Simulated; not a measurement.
# Timings for GeSi15: PBEsol and HSE06

The system is a periodic cell of composition GeSi15. A run at the HSE06+SOC level (128 atoms, 1×1×1 k mesh) finished in 10 min, on one NVIDIA GB200 GPU and 8 threads of an Arm Neoverse V2.

Cell: 128 atoms, space group P1, edges of 15.405 Å, angles of 60°, 20.19 Å³ per atom. Single point with forces, populations and analysis of states, run with an electronic-structure code. Settings: plane waves to 420 eV with PAW; a 1×1×1 k mesh; noncollinear spin. HSE06+SOC took 10 min on one NVIDIA GB200 GPU and 8 threads of an Arm Neoverse V2. Result: gap 1.24 eV, largest force 0.105 eV/Å.

Starting cell: 128 atoms, space group P1, edges of 15.407 Å, angles of 60°, 20.21 Å³ per atom. Relaxation of the atoms and part of the cell, computed with an electronic-structure code. Further output: populations. Settings: plane waves to 420 eV with PAW; a 1×1×1 shifted k mesh; no spin polarisation. PBEsol took 5.2 s on one NVIDIA GB200 GPU and 8 threads of an Arm Neoverse V2. Result: relaxed volume 20.19 Å³/atom, gap 1.02 eV.

The HSE06+SOC run was launched with `dft run in.yaml --threads 8 --pin off --max-ram 118750MiB --runs-dir r --events-out ev --progress --plain --backend cuda --devices 0, --max-vram 170GiB`.

Times are wall-clock times, each measured once on a host shared with other jobs, which makes it rough. Other jobs may have used the GPU too. The program was a development build of December 2026, and later builds may differ in speed. With spin, its times can include a search for a lower state. Gaps are read on the k mesh, which can miss the band edges. The results hold for the settings shown, and need not be converged.
